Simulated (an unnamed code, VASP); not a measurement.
# Rb2RhCl6: results and run times by method

The system is a crystal of composition Rb2RhCl6. A run at the r²SCAN level (9 atoms, 3×3×3 k mesh) needed 4.2 min in VASP, with 1 MPI rank on an Intel Xeon Platinum 8375C (Ice Lake).

Starting cell: 9 atoms, space group Fm-3m, edges of 7.215 Å, angles of 60°, 29.51 Å³ per atom. Relaxation of cell and atoms, run with the unnamed code. Further output: DOS, Bader charges, populations and fields on a grid. Settings: plane waves to 420 eV with PAW; a 4×4×4 k mesh; spin-polarised; symmetry off; started from an earlier run; PBE+U (U = 3.29 eV on Rh). Result: relaxed volume 29.46 Å³/atom, gap 0.57 eV, net moment 1.00 μB.

Another cell: 9 atoms, space group Fm-3m, edges of 6.989 Å, angles of 60°, 26.82 Å³ per atom. Single point with forces and stress, run with VASP 6.6.1. Settings: plane waves to 550 eV with PAW (Cl, Rb_sv, Rh_pv); a 3×3×3 k mesh; no spin polarisation. r²SCAN took 4.2 min with 1 MPI rank on an Intel Xeon Platinum 8375C (Ice Lake). Result: no gap, pressure −1.4 GPa, largest force 0.550 eV/Å.

The forces show that the atoms are well away from equilibrium. The time of r²SCAN includes a first step with PBE, which took 66 s.

Each step of the r²SCAN run was launched with `mpirun -np 1 vasp_std > vasp.out`.

Each time is the wall time of a single run on a host shared with other jobs, which makes it rough. The unnamed code was a development build of December 2026. Gaps are read on the k mesh, which can miss the band edges. The results hold for the settings shown, and need not be converged.
